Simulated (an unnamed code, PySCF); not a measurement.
The cost of calculations on C2H11B5

C2H11B5 has 18 atoms, and is taken here as neutral and with spin multiplicity 1. A run at the CCSD(T)/def2-SVP level (153 basis functions) finished in 30 s in the unnamed code, on 4 threads of an Arm Neoverse V1, building on an earlier run.

Neighbour distances include: C–C 1.51 Å, B–C 1.53 to 1.75 Å, B–B 1.75 to 1.82 Å, C–H 1.11 Å. Single points, computed with the unnamed code. Settings: no search from other starts. Each one ran with 4 threads of an Arm Neoverse V1.

Method     Basis                      Energy (hartree)  Correlation energy (hartree)  HOMO–LUMO gap (eV)  Dipole (D)  Wall time  Notes
PBE-D4     def2-TZVP (283 functions)  −206.84453        –                             5.32                1.41        4.4 s      started from an earlier run; also forces
r²SCAN-D4  def2-TZVP (283 functions)  −207.02897        –                             5.74                –           7.0 s      started from an earlier run
HF         STO-3G (46 functions)      −203.00370        –                             15.86               –           0.20 s
B3LYP-D4   def2-TZVP (283 functions)  −207.19960        –                             6.87                –           4.8 s      started from an earlier run
LC-ωPBE    def2-TZVP (283 functions)  −207.01014        –                             11.96               –           4.3 s      started from an earlier run
PBE0-D4    def2-TZVP (283 functions)  −206.89703        –                             7.28                –           7.0 s      started from an earlier run
MP2        def2-TZVP (283 functions)  −206.49078        −0.91481                      –                   –           5.5 s      7 frozen orbitals; started from an earlier run
CCSD(T)    def2-SVP (153 functions)   −206.25989        −0.89246                      –                   –           30 s       7 frozen orbitals; started from an earlier run

No ratio to PBE-D4/def2-TZVP is drawn for the higher levels, since the runs differ in settings.

Another geometry was used too. Neighbour distances include: C–C 1.51 Å, B–C 1.52 to 1.79 Å, B–B 1.74 to 1.86 Å, C–H 1.09 Å. NMR calculations, run with PySCF 2.14.0 (with in-house routines). Settings: pcSseg-1 (174 functions); density fitting. Hardware for each run: 1 thread of an Arm Neoverse V2.

Method  Mean C shielding (ppm)  Mean H shielding (ppm)  HOMO–LUMO gap (eV)
B97-D   99.3                    30.31                   5.41
PBE0    102.8                   30.19                   7.28

The CCSD(T)/def2-SVP run was launched with:
    dft run in.yaml --threads 4 --pin off --events-out ev --progress --plain --max-ram 8704MiB

Times are wall-clock times, each measured once on a shared host, where other jobs can slow it. The times of the unnamed code are those of a development build of December 2026. Results belong to these settings; their convergence is not shown here.
